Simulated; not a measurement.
Timings for C8H19Al: PBE, PBE0 and more

C8H19Al has 28 atoms, and is taken here with a charge of +1 and with spin multiplicity 2. A run at the PBE0-D4/def2-TZVP level (399 basis functions) needed 22 s, on one NVIDIA H100 GPU and 2 threads of an AMD EPYC 7R13 (Zen 3).

Neighbour distances: Al–C 1.99 to 2.00 Å, C–C 1.53 to 1.55 Å, C–H 1.11 to 1.12 Å. Single points, computed with an electronic-structure code. Settings: def2-TZVP (399 functions); unrestricted; no search from other starts. Hardware for each run: one NVIDIA H100 GPU and 2 threads of an AMD EPYC 7R13 (Zen 3).

Method      Energy (hartree)  Wall time  Notes
PBE-D4      −557.96588        7.0 s      started from an earlier run
PBE0-D4     −558.03642        22 s
r²SCANh-D4  −558.29694        18 s       started from an earlier run

No ratio to PBE-D4 is drawn for PBE0-D4 or r²SCANh-D4, because of different settings or a start from an earlier run.

The PBE0-D4 run was launched with:
    dft run in.yaml --threads 2 --pin off --events-out ev --progress --plain --max-ram 32768MiB --backend cuda --devices 0, --max-vram 18GiB

Each time is the wall time of a single run on a host shared with other jobs, which makes it rough. Other jobs may have used the GPU too. The times of the program are those of a development build of December 2026. The results hold for the settings shown, and need not be converged.
